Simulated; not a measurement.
# C3H9InO2: results and run times by method

C3H9InO2 has 15 atoms, and is taken here as neutral and with spin multiplicity 3, which need not be its ground state. A run at the PBE0-DH/def2-TZVP level (259 basis functions) finished in 65 s, on 4 threads of an Arm Neoverse V1. Every run below took under five minutes.

Neighbour distances include: In–O 2.01 Å, In–C 2.20 Å, C–C 1.53 Å, O–H 0.97 Å. Single point, run with an electronic-structure code. Settings: def2-SVP (141 functions); unrestricted; no search from other starts; core potential. r²SCAN-D4 took 9.9 s on 2 threads of an Arm Neoverse V2. Result: energy −459.89919 hartree.

Another geometry was used too. Neighbour distances include: In–O 1.97 to 1.99 Å, In–C 2.17 Å, C–C 1.49 to 1.54 Å, O–H 0.97 to 1.04 Å. The geometry need not be a minimum. Single point, computed with an electronic-structure code. Settings: def2-TZVP (259 functions); unrestricted; core potential. PBE0-DH (9 frozen orbitals) took 65 s on 4 threads of an Arm Neoverse V1. Result: energy −459.89147 hartree.

The PBE0-DH/def2-TZVP run was launched with `dft run in.yaml --threads 4 --pin off --events-out ev --progress --plain --max-ram 11315MiB`.

Times are wall-clock times, each measured once on a shared host, where other jobs can slow it. The program was a development build of December 2026, and later builds may differ in speed. Unless noted, its times include a search for a lower state from other starts. Results belong to these settings; their convergence is not shown here.
